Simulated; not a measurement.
# The cost of calculations on BSi127

The system is a supercell of composition BSi127 with a charge of −1 per cell. A run at the HSE06 level (128 atoms, 1×1×1 shifted k mesh) needed 53 s, on one NVIDIA GB300 GPU and 32 threads of an Arm Neoverse V2. Every run below took under a minute.

Cell: 128 atoms, edges of 15.366 Å, angles of 60°, 20.04 Å³ per atom. Single points with forces, populations and analysis of states, run with an electronic-structure code. Settings: a 1×1×1 shifted k mesh; no spin polarisation; symmetry off. Each one ran with one NVIDIA GB300 GPU and 32 threads of an Arm Neoverse V2.
- r²SCAN (plane waves to 500 eV with PAW): 11 s; gap 0.99 eV, largest force 0.120 eV/Å
- HSE06 (plane waves to 420 eV with PAW): 53 s; gap 1.41 eV, largest force 0.094 eV/Å

No cost ratio is given, since the runs differ in settings.

The HSE06 run was launched with `dft run in.yaml --threads 32 --pin off --max-ram 171000MiB --runs-dir r --events-out ev --progress --plain --backend cuda --devices 0,`.

Times are wall-clock times, each measured once on a shared host, where other jobs can slow it. Other jobs may have used the GPU too. The times of the program are those of a development build of December 2026. Gaps lie between the cell's highest filled and lowest empty level on the k mesh. Results belong to these settings; their convergence is not shown here.
